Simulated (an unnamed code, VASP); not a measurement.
# The cost of calculations on CsH

The system is a crystal of composition CsH. A run at the G₀W₀@PBE level (4 atoms, 6×6×2 k mesh) took 7.7 min in the unnamed code, on 2 threads of an Arm Neoverse V1.

Cell: 4 atoms, space group P6_3/mmc, edges of 4.368, 4.368 and 7.849 Å, angles of 90°, 90° and 120°, 32.43 Å³ per atom. Single points, run with the unnamed code. Settings: no spin polarisation.

| Method | Basis | k mesh | Gap (eV) | Pressure (GPa) | Wall time | Hardware | Notes |
| --- | --- | --- | --- | --- | --- | --- | --- |
| PBE | PAW, 420 eV | 6×6×2 | 2.29 | 0.3 | 1.1 s | 4 threads, Arm Neoverse N1 | also forces and stress |
| r²SCAN | PAW, 500 eV | 6×6×4 | 2.60 | 0.0 | 3.7 s | 2 threads, Arm Neoverse V1 | also forces and stress |
| HSE06 | PAW, 420 eV | 6×6×2 | 3.21 | 0.1 | 31 s | 4 threads, Arm Neoverse N1 | also forces and stress |
| PBE0 | PAW, 420 eV | 6×6×2 | 3.92 | 0.1 | 76 s | 2 threads, Arm Neoverse V2 | also forces, stress and bands on a path |
| G₀W₀@LDA | PAW, 420 eV | 6×6×2 | 4.00 | – | 8.8 min | 2 threads, Arm Neoverse V1 | 487 empty bands; screening to 140 eV; contour deformation |
| G₀W₀@PBE | PAW, 420 eV | 6×6×2 | 4.14 | – | 7.7 min | 2 threads, Arm Neoverse V1 | 487 empty bands; screening to 140 eV; contour deformation |

With matching settings and hardware, HSE06 took about 28 times as long as PBE. No ratio to PBE is drawn for the other higher levels, since the runs differ in hardware and settings. The gap is 0.92 eV wider with HSE06 than with PBE. The 4.00 eV of G₀W₀@LDA is a quasiparticle gap; its starting point has 1.94 eV.

Starting cell: 4 atoms, space group P6_3/mmc, edges of 4.418, 4.418 and 7.894 Å, angles of 90°, 90° and 120°, 33.36 Å³ per atom. Relaxations of cell and atoms, run with VASP 6.6.1. Settings: plane waves to 600 eV with PAW (Cs_sv, H); a 6×6×4 k mesh; no spin polarisation. Hardware for each run: 1 MPI rank on an AMD EPYC 9R45 (Zen 5).

| Method | Relaxed volume (Å³/atom) | Gap (eV) |
| --- | --- | --- |
| LDA | 28.50 | 1.65 |
| r²SCAN | 32.64 | 2.60 |

The cell relaxes to 32.64 Å³ per atom with r²SCAN, against 28.50 with LDA.

Starting cell: 4 atoms, space group P6_3/mmc, edges of 4.368, 4.368 and 7.849 Å, angles of 90°, 90° and 120°, 32.43 Å³ per atom. Relaxation of cell and atoms, run with the unnamed code. Settings: plane waves to 420 eV with PAW; a 6×6×2 k mesh; no spin polarisation. HSE06 took 91 s on 2 threads of an Arm Neoverse V2. Result: relaxed volume 32.89 Å³/atom, gap 3.23 eV.

The G₀W₀@PBE run was launched with `dft run input.yaml --threads 2 --pin off --max-ram 3686MiB --backend cpu --events-out ev --progress --plain --runs-dir out`.

Times are wall-clock times, each measured once on a shared host, where other jobs can slow it. The times of the unnamed code are those of a development build of December 2026. Gaps are read on the k mesh, which can miss the band edges. The results hold for the settings shown, and need not be converged.
